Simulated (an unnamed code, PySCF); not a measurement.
# BSiH4 at 5 levels of theory: results, times and hardware

BSiH4 has 6 atoms, and is taken here with a charge of −1 and with spin multiplicity 1. A run at the CCSD(T)/ma-def2-TZVP level (100 basis functions) needed 18 s in PySCF, on 1 thread of an Arm Neoverse V1.

Neighbour distances: B–Si 2.03 Å, Si–H 1.52 to 1.55 Å, B–H 1.24 Å. Single points, run with PySCF 2.14.0 (with in-house routines). Settings: ma-def2-TZVP (100 functions). Each run used 1 thread of an Arm Neoverse V1.

| Method | Energy (hartree) | Correlation energy (hartree) | HOMO–LUMO gap (eV) | Wall time | Notes |
| --- | --- | --- | --- | --- | --- |
| HF | −315.84247 | – | 5.01 | 0.39 s | density fitting |
| B3LYP-D3(BJ) | −316.70530 | – | 2.08 | 1.2 s | density fitting |
| MP2 | −316.07420 | −0.23172 | – | 1.6 s | 6 frozen orbitals |
| CCSD(T) | −316.12966 | −0.28718 | – | 18 s | 6 frozen orbitals |

No ratio to HF is drawn for B3LYP-D3(BJ), MP2 or CCSD(T), because of different settings or a very short run. The highest filled level lies above zero in at least one run, where the extra charge is then held only by the finite basis. MP2 gives 81 % of the correlation energy of CCSD(T).

Another geometry was used too. Neighbour distances: B–Si 1.89 Å, Si–H 1.54 to 1.57 Å, B–H 1.22 Å. Single point, computed with the unnamed code. Settings: def2-SVPD (76 functions); no search from other starts. r²SCAN-D4 result: energy −316.47842 hartree, HOMO–LUMO gap 0.85 eV.

The highest filled level lies above zero in at least one run, where the extra charge is then held only by the finite basis.

The r²SCAN-D4/def2-SVPD run was launched with `dft run input.yaml --threads 1 --pin off --max-ram 2610MiB --events-out events.jsonl --progress --plain --runs-dir runs`.

Each time is the wall time of a single run on a shared host, where other jobs can slow it. The unnamed code was a development build of December 2026. Results belong to these settings; their convergence is not shown here.
